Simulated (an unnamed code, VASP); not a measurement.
# What r²SCAN cost for SnGeH6

The system is a crystal of composition SnGeH6. A relaxation of cell and atoms at the r²SCAN+rVV10 level (8 atoms, 8×8×4 k mesh) needed 39 min in VASP, with 1 MPI rank on an AMD EPYC (Zen 5).

Starting cell: 8 atoms, space group P4/mmm, edges of 3.259, 3.259 and 6.059 Å, angles of 90°, 8.04 Å³ per atom. Relaxation of cell and atoms, computed with VASP 6.6.1. Settings: plane waves to 550 eV with PAW (Ge_d, H, Sn_d); an 8×8×4 k mesh; no spin polarisation. r²SCAN+rVV10 took 39 min with 1 MPI rank on an AMD EPYC (Zen 5). Result: relaxed volume 8.06 Å³/atom, no gap.

The time of r²SCAN+rVV10 includes a first relaxation with PBE, which took 3.8 min.

Starting cell: 8 atoms, space group P4/mmm, edges of 3.695, 3.695 and 7.287 Å, angles of 90°, 12.44 Å³ per atom. Relaxation of cell and atoms, run with the unnamed code. Further output: fields on a grid. Settings: plane waves to 420 eV with PAW; a 6×6×4 k mesh; no spin polarisation; PBEsol. Result: relaxed volume 8.04 Å³/atom, no gap.

Each step of the r²SCAN+rVV10 run was launched with `mpirun -np 1 vasp_std > vasp.out`.

Each time is the wall time of a single run on a shared host, where other jobs can slow it. The results hold for the settings shown, and need not be converged.
